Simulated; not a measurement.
Timings for ZrAl23N24: PBE and r²SCAN

The system is a supercell of composition ZrAl23N24. A run at the r²SCAN level (48 atoms, 3×4×2 k mesh) finished in 4.1 min, on 4 threads of an Intel Xeon Platinum 8488C (Sapphire Rapids). Every run below took under ten minutes.

Starting cell: 48 atoms, edges of 9.339, 6.226 and 9.962 Å, angles of 90°, 90° and 120°, 10.45 Å³ per atom. Relaxation of the atoms, computed with an electronic-structure code. Further output: populations and field gradients. Settings: plane waves to 420 eV with PAW; a 3×4×2 k mesh; spin-polarised. PBE took 9.4 min on 4 threads of an Intel Xeon Platinum 8488C (Sapphire Rapids). Result: gap 0.17 eV, net moment 1.00 μB.

Cell: 48 atoms, edges of 9.339, 6.226 and 9.962 Å, angles of 90°, 90° and 120°, 10.45 Å³ per atom. Its atoms' positions may differ from those above. Single point with forces, stress, populations, fields on a grid and field gradients, run with an electronic-structure code. Settings: plane waves to 500 eV with PAW; a 3×4×2 k mesh; spin-polarised. r²SCAN took 4.1 min on 4 threads of an Intel Xeon Platinum 8488C (Sapphire Rapids). Result: gap 0.53 eV, pressure 3.3 GPa, largest force 0.371 eV/Å, net moment 1.00 μB.

The r²SCAN run was launched with:
    dft run input.yaml --threads 4 --pin off --max-ram 10240MiB --backend cpu --events-out ev --progress --plain --runs-dir out

Each time is the wall time of a single run on a shared host, where other jobs can slow it. The program was a development build of December 2026, and later builds may differ in speed. With spin, its times can include a search for a lower state. Gaps lie between the cell's highest filled and lowest empty level on the k mesh. The results hold for the settings shown, and need not be converged.
